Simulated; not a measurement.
# CH7N2OY at 2 levels of theory: results, times and hardware

CH7N2OY has 12 atoms, and is taken here as neutral and with spin multiplicity 1. A run at the r²SCAN-D4/def2-SVP level (122 basis functions) needed 2.2 s, on 2 threads of an Intel Xeon Platinum 8375C (Ice Lake).

Neighbour distances include: Y–O 1.94 Å, Y–N 2.08 to 2.09 Å, Y–C 3.06 Å, C–O 1.39 Å. Single points, computed with an electronic-structure code. Each one ran with 2 threads of an Intel Xeon Platinum 8375C (Ice Lake).

| Method | Basis | Energy (hartree) | HOMO–LUMO gap (eV) | Wall time | Notes |
| --- | --- | --- | --- | --- | --- |
| r²SCAN-D4 | def2-SVP (122 functions) | −265.18522 | 3.83 | 2.2 s | no search from other starts; core potential |
| HF | STO-3G (54 functions) | −3520.40762 | – | 0.53 s |  |

No ratio is drawn from the two times, since the runs differ in settings.

The r²SCAN-D4/def2-SVP run was launched with `dft run input.yaml --threads 2 --pin off --max-ram 5220MiB --events-out events.jsonl --progress --plain --runs-dir runs`.

Each time is the wall time of a single run on a host shared with other jobs, which makes it rough. The program was a development build of December 2026, and later builds may differ in speed. Unless noted, its times include a search for a lower state from other starts. Results belong to these settings; their convergence is not shown here.
